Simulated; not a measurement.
# How long does r²SCAN take for CH6AlClSi2?

CH6AlClSi2 has 11 atoms, and is taken here as neutral and with spin multiplicity 1. A run at the r²SCAN-D4/def2-SVP level (116 basis functions) took 3.0 s, on 2 threads of an Arm Neoverse V1.

Neighbour distances include: Si–Cl 2.24 Å, Al–Cl 2.15 Å, Al–Si 2.47 Å, Si–C 1.82 Å. Single points, computed with an electronic-structure code. Each run used 2 threads of an Arm Neoverse V1.
- r²SCAN-D4 (def2-SVP, 116 functions; no search from other starts): 3.0 s; energy −1322.75901 hartree
- HF (STO-3G, 47 functions): 0.26 s; energy −1305.68107 hartree

No cost ratio is given, since the runs differ in settings.

The r²SCAN-D4/def2-SVP run was launched with `dft run input.yaml --threads 2 --pin off --max-ram 4350MiB --events-out events.jsonl --progress --plain --runs-dir runs`.

Each time is the wall time of a single run on a host shared with other jobs, which makes it rough. The program was a development build of December 2026, and later builds may differ in speed. Unless noted, its times include a search for a lower state from other starts. The results hold for the settings shown, and need not be converged.
